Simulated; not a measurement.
# KF at 3 levels of theory: results, times and hardware

The system is a crystal of composition KF. A run at the r²SCAN level (8 atoms, 6×6×4 k mesh) finished in 18 s, on 2 threads of an Arm Neoverse V1. Every run below took under five minutes.

Cell: 8 atoms, space group P6_3mc, edges of 4.429, 4.429 and 10.506 Å, angles of 90°, 90° and 120°, 22.31 Å³ per atom. Single points with forces, stress and bands on a path, run with an electronic-structure code. Settings: a 6×6×4 k mesh; no spin polarisation. Each one ran with 2 threads of an Arm Neoverse V1.

| Method | Basis | Gap (eV) | Pressure (GPa) | Largest force (eV/Å) | Wall time |
| --- | --- | --- | --- | --- | --- |
| PBE | PAW, 420 eV | 5.37 | 1.3 | 0.016 | 8.8 s |
| r²SCAN | PAW, 500 eV | 5.98 | 0.0 | 0.001 | 18 s |

No cost ratio is given, since the runs differ in settings.

Starting cell: 8 atoms, space group P6_3mc, edges of 4.177, 4.177 and 13.200 Å, angles of 90°, 90° and 120°, 24.93 Å³ per atom. Relaxation of cell and atoms, computed with an electronic-structure code. Settings: plane waves to 500 eV with PAW; a 6×6×2 k mesh; no spin polarisation. r²SCAN+rVV10 took 4.6 min on 4 threads of an Intel Xeon at 2.5 GHz (Skylake/Cascade Lake). Result: relaxed volume 21.74 Å³/atom, gap 5.91 eV.

The r²SCAN run was launched with `dft run input.yaml --threads 2 --pin off --max-ram 3686MiB --backend cpu --events-out ev --progress --plain --runs-dir out`.

Times are wall-clock times, each measured once on a shared host, where other jobs can slow it. The times of the program are those of a development build of December 2026. Gaps are read on the k mesh, which can miss the band edges. The results hold for the settings shown, and need not be converged.
